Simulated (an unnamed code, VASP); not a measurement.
# The cost of calculations on Sr2NbN3

The system is a periodic cell of composition Sr2NbN3. A run at the r²SCAN level (24 atoms, 5×5×3 k mesh) took 2.6 min in the unnamed code, on 1 thread of an Intel Xeon Platinum 8375C (Ice Lake).

Cell: 24 atoms, space group C2/c, edges of 6.393, 6.393 and 12.611 Å, angles of 91.3°, 91.3° and 123.5°, 17.90 Å³ per atom. Single points with forces, stress, populations and field gradients, run with the unnamed code. Settings: a 5×5×3 k mesh; no spin polarisation. Each one ran with 1 thread of an Intel Xeon Platinum 8375C (Ice Lake).

| Method | Basis | Gap (eV) | Pressure (GPa) | Largest force (eV/Å) | Wall time | Notes |
| --- | --- | --- | --- | --- | --- | --- |
| PBE | PAW, 420 eV | 2.37 | −0.5 | 0.315 | 77 s | also fields on a grid |
| r²SCAN | PAW, 500 eV | 2.69 | −2.1 | 0.568 | 2.6 min |  |

No cost ratio is given, since the runs differ in settings.

The cell is the same as above. Single point with forces, stress and field gradients, run with VASP 6.6.1. Settings: plane waves to 580 eV with PAW (N, Nb_sv, Sr_sv); a 5×5×3 k mesh; no spin polarisation. r²SCAN result: gap 2.68 eV, pressure −1.8 GPa, largest force 0.572 eV/Å.

The forces show that the atoms are well away from equilibrium.

The r²SCAN (unnamed code) run was launched with `dft run input.yaml --threads 1 --pin off --max-ram 2560MiB --backend cpu --events-out ev --progress --plain --runs-dir out`.

Each time is the wall time of a single run on a shared host, where other jobs can slow it. The unnamed code was a development build of December 2026, and later builds may differ in speed. Gaps are read on the k mesh, which can miss the band edges. Results belong to these settings; their convergence is not shown here.
